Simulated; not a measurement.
# LuPO4: results and run times by method

The system is a crystal of composition LuPO4. A run at the HSE06 level (12 atoms, 4×4×4 k mesh) needed 59 s, on one NVIDIA H100 GPU and 2 threads of an AMD EPYC 7R13 (Zen 3). Every run below took under five minutes.

Cell: 12 atoms, space group I4_1/amd, edges of 5.653 Å, angles of 106.1°, 106.1° and 116.4°, 11.46 Å³ per atom. Single points with forces, stress and bands on a path, computed with an electronic-structure code. Settings: no spin polarisation. Each one ran with one NVIDIA H100 GPU and 2 threads of an AMD EPYC 7R13 (Zen 3).

| Method | Basis | k mesh | Gap (eV) | Pressure (GPa) | Largest force (eV/Å) | Wall time | Notes |
| --- | --- | --- | --- | --- | --- | --- | --- |
| PBE | PAW, 420 eV | 6×6×6 | 6.14 | 6.2 | 0.482 | 5.2 s | also fields on a grid |
| r²SCAN | PAW, 500 eV | 6×6×6 | 6.87 | 0.0 | 0.000 | 3.6 s | also fields on a grid |
| HSE06 | PAW, 420 eV | 4×4×4 | 8.03 | 0.5 | 0.264 | 59 s |  |
| PBE0 | PAW, 420 eV | 4×4×4 | 8.78 | 0.4 | 0.267 | 1.9 min | also fields on a grid |

No ratio to PBE is drawn for r²SCAN, HSE06 or PBE0, since the runs differ in settings.

Starting cell: 12 atoms, space group I4_1/amd, edges of 5.716 Å, angles of 106°, 106° and 116.7°, 11.83 Å³ per atom. Relaxations of cell and atoms, computed with an electronic-structure code. Settings: a 6×6×6 k mesh; no spin polarisation. Each run used 4 threads of an AMD EPYC 7B13 (Zen 3).

| Method | Basis | Relaxed volume (Å³/atom) | Gap (eV) | Wall time |
| --- | --- | --- | --- | --- |
| PBEsol | PAW, 420 eV | 11.42 | 5.98 | 39 s |
| r²SCAN | PAW, 500 eV | 11.46 | 6.87 | 46 s |

No cost ratio is given, since the runs differ in settings.

The r²SCAN (relaxation) run was launched with `dft run input.yaml --threads 4 --pin off --max-ram 10240MiB --backend cpu --events-out ev --progress --plain --runs-dir out`.

Times are wall-clock times, each measured once on a shared host, where other jobs can slow it. Other jobs may have used the GPU too. The program was a development build of December 2026, and later builds may differ in speed. Gaps are read on the k mesh, which can miss the band edges. Results belong to these settings; their convergence is not shown here.
